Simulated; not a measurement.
How long does CCSDT(Q) take for GeNO?

GeNO has 3 atoms, and is taken here as neutral and with spin multiplicity 6, which need not be its ground state. A run at the CCSDT(Q)/cc-pVTZ level (103 basis functions) finished in 95 s, on one NVIDIA H100 GPU and 2 threads of an AMD EPYC 7R13 (Zen 3).

Neighbour distances: Ge–N 1.96 Å, N–O 1.19 Å. Single points, computed with an electronic-structure code. Settings: cc-pVTZ (103 functions); unrestricted.

Method    Energy (hartree)  Correlation energy (hartree)  Wall time  Hardware                                            Notes
PBE       −2206.32238       –                             14 s       1 × NVIDIA H100 + 2 threads, AMD EPYC 7R13 (Zen 3)
B97M-V    −2206.32909       –                             12 s       1 × NVIDIA H100 + 2 threads, AMD EPYC 7R13 (Zen 3)
r²SCAN    −2206.70716       –                             4.8 s      1 × NVIDIA H100 + 2 threads, AMD EPYC 7R13 (Zen 3)
HF        −2204.55441       –                             2.9 s      1 thread, AMD EPYC 7R13 (Zen 3)
B3LYP     −2206.80547       –                             3.5 s      1 × NVIDIA H100 + 2 threads, AMD EPYC 7R13 (Zen 3)
PBE0      −2206.37138       –                             5.5 s      1 × NVIDIA H100 + 2 threads, AMD EPYC 7R13 (Zen 3)
ωB97M-V   −2206.61578       –                             9.0 s      1 × NVIDIA H100 + 2 threads, AMD EPYC 7R13 (Zen 3)
B2PLYP    −2206.27017       –                             6.0 s      1 × NVIDIA H100 + 2 threads, AMD EPYC 7R13 (Zen 3)  16 frozen orbitals
RPA@PBE   −2205.21872       −0.71977                      15 s       1 × NVIDIA H100 + 2 threads, AMD EPYC 7R13 (Zen 3)  16 frozen orbitals
CCSD(T)   −2205.01537       −0.46093                      8.0 s      1 × NVIDIA H100 + 2 threads, AMD EPYC 7R13 (Zen 3)  16 frozen orbitals
CCSDT(Q)  −2205.01749       −0.46305                      95 s       1 × NVIDIA H100 + 2 threads, AMD EPYC 7R13 (Zen 3)  16 frozen orbitals

No ratio to PBE is drawn for the higher levels, because of searches for a lower state. CCSDT(Q) lies 2.12 millihartree below CCSD(T). A busy host probably lengthened several of these runs.

The CCSDT(Q) run was launched with:
    dft run in.yaml --threads 2 --pin off --events-out ev --progress --plain --max-ram 24576MiB --backend cuda --devices 0, --max-vram 18GiB

Each time is the wall time of a single run on a host shared with other jobs, which makes it rough. Other jobs may have used the GPU too. The program was a development build of December 2026, and later builds may differ in speed. Unless noted, its times include a search for a lower state from other starts. The results hold for the settings shown, and need not be converged.
